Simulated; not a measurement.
# The cost of calculations on CaF2

The system is a crystal of composition CaF2. A relaxation of cell and atoms at the r²SCAN level (3 atoms, 6×6×6 k mesh) needed 41 s, on 1 thread of an Arm Neoverse V2. Every run below took under a minute.

Starting cell: 3 atoms, space group I4/mmm, edges of 4.056 Å, angles of 125°, 125° and 81.5°, 14.37 Å³ per atom. Relaxations of cell and atoms, computed with an electronic-structure code. Settings: a 6×6×6 k mesh; no spin polarisation.

| Method | Basis | Relaxed volume (Å³/atom) | Gap (eV) | Wall time | Hardware |
| --- | --- | --- | --- | --- | --- |
| PBE | PAW, 420 eV | 12.42 | 5.08 | 20 s | 1 thread, Intel Xeon Platinum 8375C (Ice Lake) |
| r²SCAN | PAW, 500 eV | 11.82 | 5.72 | 41 s | 1 thread, Arm Neoverse V2 |

No cost ratio is given, since the runs differ in hardware and settings.

The r²SCAN run was launched with `dft run input.yaml --threads 1 --pin off --max-ram 3072MiB --backend cpu --events-out ev --progress --plain --runs-dir out`.

Each time is the wall time of a single run on a shared host, where other jobs can slow it. The program was a development build of December 2026, and later builds may differ in speed. Gaps are read on the k mesh, which can miss the band edges. Results belong to these settings; their convergence is not shown here.
